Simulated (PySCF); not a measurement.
# C5H7FSe: results and run times by method

C5H7FSe (SMILES C=CC1[Se]CC1F) has 14 atoms, and is taken here as neutral and with spin multiplicity 1. An NMR calculation at the PBE0/pcSseg-1 level (178 basis functions) finished in 35 s in PySCF, on 1 thread of an Intel Xeon Platinum 8488C (Sapphire Rapids).

Neighbour distances: C–Se 1.98 to 2.04 Å, C–F 1.37 Å, C–C 1.32 to 1.53 Å, C–H 1.08 to 1.10 Å. NMR calculations, run with PySCF 2.14.0 (with in-house routines). Settings: density fitting. Hardware for each run: 1 thread of an Intel Xeon Platinum 8488C (Sapphire Rapids).

| Method | Basis | Mean C shielding (ppm) | Mean H shielding (ppm) | HOMO–LUMO gap (eV) | Wall time |
| --- | --- | --- | --- | --- | --- |
| PBE0 | pcSseg-1 (178 functions) | 97.6 | 26.62 | 5.37 | 35 s |
| WP04 | 6-31G* (130 functions) | 104.2 | 27.91 | 4.39 | 28 s |

No ratio is drawn from the two times, since the runs differ in settings.

Times are wall-clock times, each measured once on a shared host, where other jobs can slow it. Results belong to these settings; their convergence is not shown here.
